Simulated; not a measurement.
# Timings for CH4AlBSi: HF and r²SCAN

CH4AlBSi (SMILES [AlH2][C]1=[SiH]B1) has 8 atoms, and is taken here as neutral and with spin multiplicity 1. A run at the r²SCAN-D4/def2-SVP level (84 basis functions) took 1.6 s, on 2 threads of an Arm Neoverse V1. Every run below took under ten seconds.

Neighbour distances include: Si–C 1.86 Å, Al–C 1.94 Å, B–Si 1.89 Å, B–C 1.49 Å. Single points, run with an electronic-structure code. Hardware for each run: 2 threads of an Arm Neoverse V1.

| Method | Basis | Energy (hartree) | Wall time | Notes |
| --- | --- | --- | --- | --- |
| r²SCAN-D4 | def2-SVP (84 functions) | −596.86375 | 1.6 s | no search from other starts |
| HF | STO-3G (32 functions) | −588.57502 | 0.12 s |  |

No ratio is drawn from the two times, since the runs differ in settings.

The r²SCAN-D4/def2-SVP run was launched with `dft run input.yaml --threads 2 --pin off --max-ram 4350MiB --events-out events.jsonl --progress --plain --runs-dir runs`.

Times are wall-clock times, each measured once on a host shared with other jobs, which makes it rough. The program was a development build of December 2026, and later builds may differ in speed. Unless noted, its times include a search for a lower state from other starts. Results belong to these settings; their convergence is not shown here.
